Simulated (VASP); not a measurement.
# The cost of calculations on KYS2

The system is a crystal of composition KYS2. A run at the HSE06 level (4 atoms, 4×4×4 k mesh) finished in 43 min in VASP, with 1 MPI rank on an Intel Xeon Platinum 8375C (Ice Lake).

Cell: 4 atoms, space group P4/mmm, edges of 4.159, 4.159 and 5.641 Å, angles of 90°, 24.39 Å³ per atom. Single points with forces and stress, run with VASP 6.6.1. Settings: a 4×4×4 k mesh; no spin polarisation.

| Method | Basis | Gap (eV) | Pressure (GPa) | Wall time | Hardware | Notes |
| --- | --- | --- | --- | --- | --- | --- |
| HF | PAW (K_sv, S, Y_sv), 400 eV | 7.33 | 5.0 | 84 min | 1 MPI rank, Intel Xeon Platinum 8259CL (Cascade Lake) | also fields on a grid |
| HSE06 | PAW (K_sv, S, Y_sv), 400 eV | 1.18 | −0.2 | 43 min | 1 MPI rank, Intel Xeon Platinum 8375C (Ice Lake) |  |
| r²SCAN0 | PAW (K_sv, S, Y_sv), 440 eV | 2.11 | −0.4 | 30 min | 1 MPI rank, Intel Xeon Platinum 8559C (Emerald Rapids) |  |

No ratio to HF is drawn for HSE06 or r²SCAN0, since the runs differ in hardware and settings. The times of HF, HSE06 and r²SCAN0 include a first step with PBE, which took 29 s, 24 s and 16 s.

Each step of the HSE06 run was launched with `mpirun -np 1 vasp_std > vasp.out`.

Each time is the wall time of a single run on a shared host, where other jobs can slow it. Gaps are read on the k mesh, which can miss the band edges. Results belong to these settings; their convergence is not shown here.
